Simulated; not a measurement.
The cost of calculations on Li2F2

Li2F2 has 4 atoms, and is taken here as neutral and with spin multiplicity 3, which need not be its ground state. A run at the RPA@PBE/def2-TZVP level (90 basis functions) needed 0.55 s, on 4 threads of an Intel Xeon 6975P-C (Granite Rapids), building on an earlier run. Every run below took under ten seconds.

Neighbour distances: Li–F 1.87 Å, Li–Li 3.15 Å. Single points, computed with an electronic-structure code. Settings: unrestricted. Hardware for each run: 4 threads of an Intel Xeon 6975P-C (Granite Rapids).

Method     Basis                     Energy (hartree)  Correlation energy (hartree)  Wall time  Notes
BLYP-D4    def2-TZVP (90 functions)  −214.80921        –                             0.40 s     no search from other starts; started from an earlier run
PBE-D4     def2-TZVP (90 functions)  −214.58232        –                             0.40 s     no search from other starts; started from an earlier run
r²SCAN-D4  def2-TZVP (90 functions)  −214.71712        –                             0.70 s     no search from other starts; started from an earlier run
HF         STO-3G (20 functions)     −210.77420        –                             0.10 s     no search from other starts
PBE0-D4    def2-TZVP (90 functions)  −214.57171        –                             0.90 s     started from an earlier run
ωB97M-V    def2-TZVP (90 functions)  −214.72232        –                             1.2 s      no search from other starts; started from an earlier run
ωB97X-V    def2-TZVP (90 functions)  −214.70454        –                             2.7 s      no search from other starts; started from an earlier run
MP2        def2-TZVP (90 functions)  −214.39780        −0.55766                      0.30 s     2 frozen orbitals; no search from other starts; started from an earlier run
RPA@PBE    def2-TZVP (90 functions)  −214.76219        −0.96482                      0.55 s     2 frozen orbitals; no search from other starts; started from an earlier run

No ratio to PBE-D4/def2-TZVP is drawn for the higher levels, because of different settings or a start from an earlier run.

The RPA@PBE/def2-TZVP run was launched with:
    dft run in.yaml --threads 4 --pin off --events-out ev --progress --plain --max-ram 3916MiB

Each time is the wall time of a single run on a shared host, where other jobs can slow it. The program was a development build of December 2026, and later builds may differ in speed. Unless noted, its times include a search for a lower state from other starts. The results hold for the settings shown, and need not be converged.
